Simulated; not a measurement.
# How long does CCSD(T) take for HfSiNH7O3?

HfSiNH7O3 has 13 atoms, and is taken here with a charge of +1 and with spin multiplicity 2. A run at the CCSD(T)/def2-SVP level (141 basis functions) needed 2.1 min, on 4 threads of an Intel Xeon Platinum 8259CL (Cascade Lake), building on an earlier run.

Neighbour distances include: Hf–Si 3.41 Å, Hf–O 1.93 Å, Hf–N 2.07 Å, Si–N 1.73 Å. Single points, computed with an electronic-structure code. Settings: unrestricted; no search from other starts; core potential. Each one ran with 4 threads of an Intel Xeon Platinum 8259CL (Cascade Lake).
- PBE-D4 (def2-TZVP, 243 functions; started from an earlier run): 6.5 s; energy −621.79701 hartree
- r²SCAN-D4 (def2-TZVP, 243 functions; started from an earlier run): 10 s; energy −622.08699 hartree
- PBE0-D4 (def2-TZVP, 243 functions): 11 s; energy −621.78049 hartree
- CCSD(T) (def2-SVP, 141 functions; 9 frozen orbitals; started from an earlier run): 2.1 min; energy −620.27758 hartree, correlation energy −1.09900 hartree

No ratio to PBE-D4/def2-TZVP is drawn for r²SCAN-D4/def2-TZVP, PBE0-D4/def2-TZVP or CCSD(T)/def2-SVP, because of different settings or a start from an earlier run.

The CCSD(T)/def2-SVP run was launched with `dft run in.yaml --threads 4 --pin off --events-out ev --progress --plain --max-ram 8704MiB`.

Each time is the wall time of a single run on a shared host, where other jobs can slow it. The times of the program are those of a development build of December 2026. Results belong to these settings; their convergence is not shown here.
